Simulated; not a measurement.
# How long does RPA@PBE take for Pt3Au?

Pt3Au has 4 atoms, and is taken here as neutral and with spin multiplicity 4, which need not be its ground state. A run at the RPA@PBE/def2-TZVP level (160 basis functions) finished in 12 s, on 4 threads of an Arm Neoverse V1, building on an earlier run.

Neighbour distances: Pt–Au 2.68 Å, Pt–Pt 2.52 to 2.57 Å. Single points, run with an electronic-structure code. Settings: def2-TZVP (160 functions); unrestricted; no search from other starts; core potential; started from an earlier run. Each one ran with 4 threads of an Arm Neoverse V1.

| Method | Energy (hartree) | Correlation energy (hartree) | Wall time | Notes |
| --- | --- | --- | --- | --- |
| LDA | −493.12472 | – | 3.0 s |  |
| PBE-D4 | −494.00002 | – | 6.5 s |  |
| r²SCAN-D4 | −494.01565 | – | 18 s |  |
| HSE06-D4 | −493.75218 | – | 12 s |  |
| PBE0-D4 | −493.75197 | – | 15 s |  |
| ωB97M-V | −493.38200 | – | 97 s |  |
| MP2 | −491.76767 | −1.71591 | 15 s | no frozen orbitals |
| RPA@PBE | −492.18191 | −2.31083 | 12 s | no frozen orbitals |

No ratio to PBE-D4 is drawn for the higher levels, because of a start from an earlier run.

The RPA@PBE run was launched with `dft run in.yaml --threads 4 --pin off --events-out ev --progress --plain --max-ram 3916MiB`.

Times are wall-clock times, each measured once on a shared host, where other jobs can slow it. The times of the program are those of a development build of December 2026. Results belong to these settings; their convergence is not shown here.
